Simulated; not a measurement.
# What PBE and PBE0 cost for Si7H2

Si7H2 has 9 atoms, and is taken here with a charge of +1 and with spin multiplicity 2. A run at the PBE0-D4/def2-TZVP level (271 basis functions) needed 1.7 min, on 4 threads of an Arm Neoverse V1. Every run below took under five minutes.

Neighbour distances: Si–Si 2.30 to 2.63 Å, Si–H 1.50 Å. Single points, computed with an electronic-structure code. Settings: def2-TZVP (271 functions); unrestricted; no search from other starts. Hardware for each run: 4 threads of an Arm Neoverse V1.

| Method | Energy (hartree) | Wall time | Notes |
| --- | --- | --- | --- |
| PBE-D4 | −2026.41192 | 9.5 s | started from an earlier run |
| LC-ωPBE | −2026.64168 | 40 s | started from an earlier run |
| PBE0-D4 | −2026.56749 | 1.7 min |  |

No ratio to PBE-D4 is drawn for LC-ωPBE or PBE0-D4, because of different settings or a start from an earlier run.

The PBE0-D4 run was launched with `dft run in.yaml --threads 4 --pin off --events-out ev --progress --plain --max-ram 4787MiB`.

Each time is the wall time of a single run on a host shared with other jobs, which makes it rough. The times of the program are those of a development build of December 2026. Results belong to these settings; their convergence is not shown here.
